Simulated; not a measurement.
# GeSi48H20: results and run times by method

The system is a slab of composition GeSi48H20. A run at the HSE06-D3(BJ) level (69 atoms, 1×1×1 k mesh) took 6.3 s, on one NVIDIA H100 GPU and 4 threads of an AMD EPYC 7R13 (Zen 3). Every run below took under ten seconds.

Cell: 69 atoms, edges of 10.862, 10.862 and 23.428 Å, angles of 90°. Single points, computed with an electronic-structure code. Settings: a 1×1×1 k mesh; no spin polarisation. Hardware for each run: one NVIDIA H100 GPU and 4 threads of an AMD EPYC 7R13 (Zen 3).
- LDA (plane waves to 420 eV with PAW; also forces): 1.8 s; gap 0.46 eV, largest force 0.345 eV/Å
- PBE (plane waves to 420 eV with PAW; also forces): 1.9 s; gap 0.49 eV, largest force 0.374 eV/Å
- r²SCAN (plane waves to 500 eV with PAW; also forces): 3.2 s; gap 0.56 eV, largest force 0.492 eV/Å
- HSE06-D3(BJ) (plane waves to 420 eV with PAW): 6.3 s; gap 0.89 eV

No ratio to PBE is drawn for r²SCAN or HSE06-D3(BJ), since the runs differ in settings. From PBE to HSE06-D3(BJ) the gap goes from 0.49 to 0.89 eV.

Each time is the wall time of a single run on a shared host, where other jobs can slow it. Other jobs may have used the GPU too. The times of the program are those of a development build of December 2026. Gaps lie between the cell's highest filled and lowest empty level on the k mesh. Results belong to these settings; their convergence is not shown here.
